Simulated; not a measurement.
# What PBE and CCSD(T) cost for SiS3

SiS3 has 4 atoms, and is taken here with a charge of −1 and with spin multiplicity 4, which need not be its ground state. A run at the CCSD(T)/def2-TZVPD level (181 basis functions) took 2.7 min, on 4 threads of an Arm Neoverse N1, building on an earlier run.

Neighbour distances: Si–S 2.12 to 2.14 Å. Single points, run with an electronic-structure code. Settings: unrestricted; no search from other starts. Each one ran with 4 threads of an Arm Neoverse N1.

| Method | Basis | Energy (hartree) | Correlation energy (hartree) | Wall time | Notes |
| --- | --- | --- | --- | --- | --- |
| LDA | def2-TZVPD (181 functions) | −1478.95912 | – | 2.5 s | started from an earlier run |
| PBE-D4 | def2-TZVPD (181 functions) | −1483.56399 | – | 6.0 s | started from an earlier run |
| B97M-V | def2-TZVPD (181 functions) | −1483.81871 | – | 17 s | started from an earlier run |
| r²SCAN-D4 | def2-TZVPD (181 functions) | −1484.10402 | – | 13 s | started from an earlier run |
| HF | 6-31G (52 functions) | −1481.40578 | – | 1.2 s |  |
| LC-ωPBE | def2-TZVPD (181 functions) | −1483.72800 | – | 15 s | started from an earlier run |
| PBE0-D4 | def2-TZVPD (181 functions) | −1483.66900 | – | 9.0 s | started from an earlier run |
| r²SCAN0-D4 | def2-TZVPD (181 functions) | −1484.07794 | – | 16 s | started from an earlier run |
| RPA@PBE | def2-TZVPD (181 functions) | −1482.59863 | −1.03323 | 7.5 s | 20 frozen orbitals; started from an earlier run |
| CCSD(T) | def2-TZVPD (181 functions) | −1482.31556 | −0.67618 | 2.7 min | 20 frozen orbitals; started from an earlier run |

No ratio to PBE-D4/def2-TZVPD is drawn for the higher levels, because of different settings or a start from an earlier run. The T1 diagnostic reaches 0.046, so coupled cluster is less dependable here than usual.

The CCSD(T)/def2-TZVPD run was launched with `dft run in.yaml --threads 4 --pin off --events-out ev --progress --plain --max-ram 3916MiB`.

Each time is the wall time of a single run on a host shared with other jobs, which makes it rough. The times of the program are those of a development build of December 2026. Results belong to these settings; their convergence is not shown here.
